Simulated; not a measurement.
# C2H6N: results and run times by method

C2H6N has 9 atoms, and is taken here with a charge of −1 and with spin multiplicity 1. A run at the CCSD(T)/def2-TZVPPD level (213 basis functions) finished in 61 s, on 2 threads of an Arm Neoverse V2.

Neighbour distances: C–N 1.51 Å, C–C 1.49 Å, N–H 1.02 Å, C–H 1.10 to 1.11 Å. Single points, run with an electronic-structure code. Settings: def2-TZVPPD (213 functions). Each run used 2 threads of an Arm Neoverse V2.
- PBE-D4: 1.9 s; energy −134.38851 hartree
- r²SCAN-D4: 4.0 s; energy −134.47530 hartree
- B3LYP-D4: 2.8 s; energy −134.57893 hartree
- PBE0-D4: 2.5 s; energy −134.39777 hartree, HOMO–LUMO gap 3.27 eV
- ωB97M-V: 9.0 s; energy −134.48627 hartree
- CCSD(T) (3 frozen orbitals): 61 s; energy −134.27715 hartree, correlation energy −0.65555 hartree

At the same numerical settings on the same kind of machine, r²SCAN-D4 took about 2.1 times as long as PBE-D4, ωB97M-V about 4.6 times and CCSD(T) about 31 times. The highest filled level lies above zero in at least one run, where the extra charge is then held only by the finite basis.

The CCSD(T) run was launched with `dft run in.yaml --threads 2 --pin off --events-out ev --progress --plain --max-ram 4352MiB`.

Times are wall-clock times, each measured once on a shared host, where other jobs can slow it. The program was a development build of December 2026, and later builds may differ in speed. Unless noted, its times include a search for a lower state from other starts. The results hold for the settings shown, and need not be converged.
